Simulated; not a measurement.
# What PBE and CCSD(T) cost for CH5AlO

CH5AlO has 8 atoms, and is taken here as neutral and with spin multiplicity 1. A run at the CCSD(T)/def2-TZVPP level (174 basis functions) needed 29 s, on 2 threads of an Arm Neoverse V1.

Neighbour distances: Al–O 2.16 Å, Al–C 2.01 Å, O–H 0.96 to 0.97 Å, C–H 1.10 Å. Single points, computed with an electronic-structure code. Each run used 2 threads of an Arm Neoverse V1.

| Method | Basis | Energy (hartree) | Correlation energy (hartree) | HOMO–LUMO gap (eV) | Wall time | Notes |
| --- | --- | --- | --- | --- | --- | --- |
| BLYP-D4 | def2-TZVPP (174 functions) | −358.78039 | – | – | 1.8 s |  |
| PBE-D4 | def2-TZVPP (174 functions) | −358.53029 | – | – | 1.8 s |  |
| B97M-V | def2-TZVPP (174 functions) | −358.72167 | – | – | 7.5 s |  |
| r²SCAN-D4 | def2-TZVPP (174 functions) | −358.70797 | – | – | 3.5 s |  |
| HF | STO-3G (24 functions) | −353.09213 | – | – | 0.10 s |  |
| B3LYP-D4 | def2-TZVPP (174 functions) | −358.84147 | – | – | 2.3 s |  |
| PBE0-D4 | def2-TZVPP (174 functions) | −358.55904 | – | 4.05 | 2.6 s |  |
| ωB97M-V | def2-TZVPP (174 functions) | −358.73471 | – | – | 8.0 s |  |
| PBE-QIDH | def2-TZVPP (174 functions) | −358.44981 | – | – | 4.5 s | 7 frozen orbitals |
| MP2 | def2-QZVPP (334 functions) | −358.14946 | −0.54476 | – | 15 s | 7 frozen orbitals |
| RPA@PBE | def2-TZVPP (174 functions) | −358.41185 | −0.85117 | – | 4.4 s | 7 frozen orbitals |
| CCSD(T) | def2-TZVPP (174 functions) | −358.15063 | −0.55842 | – | 29 s | 7 frozen orbitals |

On like hardware and at like settings, PBE-QIDH/def2-TZVPP took about 2.5 times as long as PBE-D4/def2-TZVPP, RPA@PBE/def2-TZVPP about 2.5 times and CCSD(T)/def2-TZVPP about 16 times. No ratio to PBE-D4/def2-TZVPP is drawn for MP2/def2-QZVPP, since the runs differ in settings.

The CCSD(T)/def2-TZVPP run was launched with `dft run in.yaml --threads 2 --pin off --events-out ev --progress --plain --max-ram 4352MiB`.

Times are wall-clock times, each measured once on a host shared with other jobs, which makes it rough. The times of the program are those of a development build of December 2026. Unless noted, its times include a search for a lower state from other starts. The results hold for the settings shown, and need not be converged.
